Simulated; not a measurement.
# The cost of calculations on AlSi7O15

The system is a supercell of composition AlSi7O15. A run at the HSE06 level (23 atoms, 1×1×1 shifted k mesh) finished in 20 s, on 8 threads of an Arm Neoverse V2, building on an earlier run.

Cell: 23 atoms, edges of 8.726, 8.726 and 7.186 Å, angles of 65.7°, 65.7° and 48.6°, 15.93 Å³ per atom. Single points with forces, computed with an electronic-structure code. Settings: a 1×1×1 shifted k mesh; spin-polarised; total moment held. Hardware for each run: 8 threads of an Arm Neoverse V2.
- PBE (plane waves to 550 eV with PAW (an earlier set)): 3.0 s; gap 1.62 eV, largest force 0.021 eV/Å, net moment 1.00 μB
- r²SCAN (plane waves to 500 eV with PAW (an earlier set)): 5.2 s; gap 2.45 eV, largest force 0.434 eV/Å, net moment 1.00 μB
- HSE06 (plane waves to 420 eV with PAW (an earlier set); started from an earlier run; also populations, field gradients and analysis of states): 20 s; gap 2.99 eV, largest force 0.576 eV/Å, net moment 1.00 μB

No ratio to PBE is drawn for r²SCAN or HSE06, since the runs differ in settings.

The HSE06 run was launched with `dft run input.yaml --threads 8 --pin off --max-ram 18841MiB --backend cpu --events-out ev --progress --plain --runs-dir out`.

Each time is the wall time of a single run on a host shared with other jobs, which makes it rough. The times of the program are those of a development build of December 2026. With spin, its times can include a search for a lower state. Gaps lie between the cell's highest filled and lowest empty level on the k mesh. The 1×1×1 mesh is coarse, and a denser one would cost more. Results belong to these settings; their convergence is not shown here.
